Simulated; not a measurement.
What PBE and PBE0 cost for C2H6BiI

C2H6BiI has 10 atoms, and is taken here as neutral and with spin multiplicity 3, which need not be its ground state. A run at the PBE0-D4/def2-TZVP level (198 basis functions) finished in 6.5 s, on 4 threads of an Arm Neoverse V2. Every run below took under ten seconds.

Neighbour distances: Bi–I 2.85 Å, C–Bi 2.28 Å, C–H 1.10 Å. Single points, computed with an electronic-structure code. Settings: def2-TZVP (198 functions); unrestricted; no search from other starts; core potential. Hardware for each run: 4 threads of an Arm Neoverse V2.

Method     Energy (hartree)  Wall time  Notes
PBE-D4     −592.03476        3.2 s      started from an earlier run
r²SCAN-D4  −592.29099        7.5 s      started from an earlier run
PBE0-D4    −592.04165        6.5 s

No ratio to PBE-D4 is drawn for r²SCAN-D4 or PBE0-D4, because of different settings or a start from an earlier run.

The PBE0-D4 run was launched with:
    dft run in.yaml --threads 4 --pin off --events-out ev --progress --plain --max-ram 3916MiB

Times are wall-clock times, each measured once on a host shared with other jobs, which makes it rough. The program was a development build of December 2026, and later builds may differ in speed. Results belong to these settings; their convergence is not shown here.
